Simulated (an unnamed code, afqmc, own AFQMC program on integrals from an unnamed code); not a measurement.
Timings for AlSi: PBE, full CI and more

AlSi has 2 atoms, and is taken here as neutral and with spin multiplicity 2. A run at the full CI/cc-pVDZ level (36 basis functions) needed 4.7 min in the unnamed code, on 1 thread of an Arm Neoverse V1.

No bond of normal length joins Si and Al, which come within 3.25 Å. The geometry need not be a minimum. Single points, run with the unnamed code. Settings: cc-pVDZ (36 functions). Hardware for each run: 1 thread of an Arm Neoverse V1.

Method          Energy (hartree)  Correlation energy (hartree)  Wall time  Notes
PBE             −531.49994        –                             10 s       unrestricted
B97M-V          −531.64411        –                             37 s       unrestricted
r²SCAN          −531.72136        –                             22 s       unrestricted
HF              −530.74460        –                             1.4 s      unrestricted
B3LYP           −531.82058        –                             10 s       unrestricted
HSE06           −531.53216        –                             13 s       unrestricted
ωB97M-V         −531.74053        –                             18 s       unrestricted
B2PLYP          −531.53423        –                             8.0 s      10 frozen orbitals; unrestricted
MP2             −530.82480        −0.08020                      3.7 s      10 frozen orbitals; unrestricted
RPA@PBE         −530.94858        −0.22909                      12 s       10 frozen orbitals; unrestricted
SC-NEVPT2(3,3)  −530.83280        –                             2.3 s      frozen core; restricted open-shell
CCSD(T)         −530.86837        −0.14539                      6.5 s      10 frozen orbitals; restricted open-shell
CCSDT(Q)        −530.87087        −0.14788                      13 s       10 frozen orbitals; restricted open-shell
full CI         −530.87106        –                             4.7 min    10 frozen orbitals; restricted open-shell

No ratio to PBE is drawn for the higher levels, because of different settings or searches for a lower state. ⟨S²⟩ of the unrestricted determinant reaches 1.84, against 0.75 for a pure spin state. CCSDT(Q) lies 2.50 millihartree below CCSD(T).

Another geometry was used too. Neighbour distances: Al–Si 2.40 Å. Single point, run with afqmc (an in-house AFQMC program). Settings: cc-pVTZ (68 functions); restricted open-shell; 7 correlated electrons; integrals made beforehand. AFQMC/HF (phaseless, with the HF trial state; statistical error 0.79 millihartree) result: energy −530.90760 hartree.

The geometry is the same as just above. Single points, run with the unnamed code.

Method   Basis                   Energy (hartree)  Wall time  Hardware                                           Notes
PBE      cc-pVTZ (68 functions)  −531.54719        43 s       1 thread, AMD EPYC                                 unrestricted
full CI  6-31G (26 functions)    −530.77290        39 s       1 × NVIDIA H100 + 1 thread, AMD EPYC 7R13 (Zen 3)  10 frozen orbitals; restricted open-shell

⟨S²⟩ of the unrestricted determinant reaches 1.77, against 0.75 for a pure spin state. A busy host probably lengthened the run of PBE/cc-pVTZ.

The full CI/cc-pVDZ run was launched with:
    dft run in.yaml --threads 1 --pin off --events-out ev --progress --plain --max-ram 2393MiB

Each time is the wall time of a single run on a host shared with other jobs, which makes it rough. Other jobs may have used the GPU too. The times of the unnamed code are those of a development build of December 2026. Unless noted, its times include a search for a lower state from other starts. The results hold for the settings shown, and need not be converged.
